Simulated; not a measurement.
# C4H3NOS at 3 levels of theory: results, times and hardware

C4H3NOS (SMILES O=Cc1cncs1) has 10 atoms, and is taken here as neutral and with spin multiplicity 1. A run at the CCSD(T)/def2-SVP level (117 basis functions) needed 18 s, on 2 threads of an Intel Xeon. Every run below took under a minute.

Neighbour distances include: C–S 1.73 Å, C–O 1.21 Å, C–N 1.31 to 1.36 Å, C–C 1.39 to 1.46 Å. Single points, run with an electronic-structure code. Hardware for each run: 2 threads of an Intel Xeon.

| Method | Basis | Energy (hartree) | Correlation energy (hartree) | Wall time | Notes |
| --- | --- | --- | --- | --- | --- |
| MP2 | def2-TZVPP (270 functions) | −681.37561 | −1.22163 | 12 s | 11 frozen orbitals |
| CCSD(T) | def2-SVP (117 functions) | −680.74640 | −1.06054 | 18 s | 11 frozen orbitals |

No cost ratio is given, since the runs differ in settings.

Another geometry was used too. Neighbour distances include: C–S 1.73 to 1.74 Å, C–O 1.20 Å, C–N 1.29 to 1.34 Å, C–C 1.38 to 1.45 Å. Single point, run with an electronic-structure code. Settings: def2-SVP (117 functions); no search from other starts. r²SCAN-D4 took 2.4 s on 2 threads of an Arm Neoverse V2. Result: energy −681.86097 hartree, HOMO–LUMO gap 3.30 eV.

The CCSD(T)/def2-SVP run was launched with `dft run input.yaml --threads 2 --pin off --max-ram 4350MiB --events-out events.jsonl --progress --plain --runs-dir runs`.

Each time is the wall time of a single run on a host shared with other jobs, which makes it rough. The program was a development build of December 2026, and later builds may differ in speed. Unless noted, its times include a search for a lower state from other starts. Results belong to these settings; their convergence is not shown here.
